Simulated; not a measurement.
# Timings for C4H12N2S2W: PBE and PBE0

C4H12N2S2W has 21 atoms, and is taken here with a charge of −1 and with spin multiplicity 2. A run at the PBE0-D4/def2-TZVP level (372 basis functions) took 16 s, on one NVIDIA H100 GPU and 2 threads of an AMD EPYC 7R13 (Zen 3), building on an earlier run.

Neighbour distances: W–S 2.22 Å, W–N 2.00 Å, C–N 1.45 Å, C–H 1.11 to 1.12 Å. Single points, computed with an electronic-structure code. Settings: def2-TZVP (372 functions); unrestricted; no search from other starts; core potential; started from an earlier run. Each one ran with one NVIDIA H100 GPU and 2 threads of an AMD EPYC 7R13 (Zen 3).

| Method | Energy (hartree) | Wall time |
| --- | --- | --- |
| PBE-D4 | −1132.33911 | 7.5 s |
| PBE0-D4 | −1132.36529 | 16 s |

No cost ratio is given, because of a start from an earlier run. The highest filled level lies above zero in at least one run, where the extra charge is then held only by the finite basis.

The PBE0-D4 run was launched with `dft run in.yaml --threads 2 --pin off --events-out ev --progress --plain --max-ram 20480MiB --backend cuda --devices 0, --max-vram 18GiB`.

Times are wall-clock times, each measured once on a shared host, where other jobs can slow it. Other jobs may have used the GPU too. The times of the program are those of a development build of December 2026. Results belong to these settings; their convergence is not shown here.
